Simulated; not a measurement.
# What PBE and CCSD(T) cost for C4H6Se

C4H6Se (SMILES CC(C)=C=[Se]) has 11 atoms, and is taken here as neutral and with spin multiplicity 1. A run at the CCSD(T)/def2-TZVPP level (256 basis functions) took 4.1 min, on 4 threads of an Arm Neoverse V1.

Neighbour distances: C–Se 1.70 Å, C–C 1.30 to 1.50 Å, C–H 1.09 Å. Single points, run with an electronic-structure code. Each one ran with 4 threads of an Arm Neoverse V1.

| Method | Basis | Energy (hartree) | Correlation energy (hartree) | HOMO–LUMO gap (eV) | Dipole (D) | Wall time | Notes |
| --- | --- | --- | --- | --- | --- | --- | --- |
| PBE-D4 | def2-TZVPP (256 functions) | −2557.03657 | – | 1.92 | 1.91 | 3.0 s | also forces |
| r²SCAN-D4 | def2-TZVPP (256 functions) | −2557.49405 | – | 2.21 | 2.13 | 5.5 s | also forces |
| PBE0-D4 | def2-TZVPP (256 functions) | −2557.12701 | – | 3.80 | – | 3.4 s |  |
| ωB97M-V | def2-TZVPP (256 functions) | −2557.38219 | – | 7.90 | 2.12 | 13 s | also forces |
| ωB97X-V | def2-TZVPP (256 functions) | −2557.32576 | – | 8.07 | – | 9.0 s |  |
| B2PLYP | def2-TZVPP (256 functions) | −2557.07644 | – | – | – | 7.5 s | 13 frozen orbitals |
| MP2 | def2-QZVPP (497 functions) | −2556.13762 | −1.27187 | – | – | 34 s | 13 frozen orbitals |
| CCSD(T) | def2-TZVPP (256 functions) | −2555.81586 | −1.00426 | – | – | 4.1 min | 13 frozen orbitals |

At the same numerical settings on the same kind of machine, r²SCAN-D4/def2-TZVPP took about 1.9 times as long as PBE-D4/def2-TZVPP, and ωB97M-V/def2-TZVPP about 4.2 times. No ratio to PBE-D4/def2-TZVPP is drawn for the other higher levels, since the runs differ in settings.

The CCSD(T)/def2-TZVPP run was launched with `dft run in.yaml --threads 4 --pin off --events-out ev --progress --plain --max-ram 10444MiB`.

Times are wall-clock times, each measured once on a host shared with other jobs, which makes it rough. The program was a development build of December 2026, and later builds may differ in speed. Unless noted, its times include a search for a lower state from other starts. The results hold for the settings shown, and need not be converged.
